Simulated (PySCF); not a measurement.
# How long does PBE0 take for C7H14Ge?

C7H14Ge (SMILES [CH2]1CC(C2CC2)[CH2][GeH2]1) has 22 atoms, and is taken here as neutral and with spin multiplicity 1. An NMR calculation at the PBE0/pcSseg-1 level (230 basis functions) took 54 s in PySCF, on 1 thread of an Arm Neoverse V1. Every run below took under five minutes.

Neighbour distances: Ge–C 1.97 Å, C–C 1.50 to 1.54 Å, Ge–H 1.54 Å, C–H 1.09 to 1.11 Å. NMR calculations, computed with PySCF 2.14.0 (with in-house routines). Settings: pcSseg-1 (230 functions); density fitting. Hardware for each run: 1 thread of an Arm Neoverse V1.

| Method | Mean C shielding (ppm) | Mean H shielding (ppm) | HOMO–LUMO gap (eV) | Wall time | Notes |
| --- | --- | --- | --- | --- | --- |
| PBE0 | 165.3 | 29.96 | 8.95 | 54 s | continuum solvent, acetone; also field gradients |
| ωB97X-D | 165.3 | 30.15 | 12.52 | 77 s |  |

No ratio is drawn from the two times, since the runs differ in settings.

Each time is the wall time of a single run on a shared host, where other jobs can slow it. The results hold for the settings shown, and need not be converged.
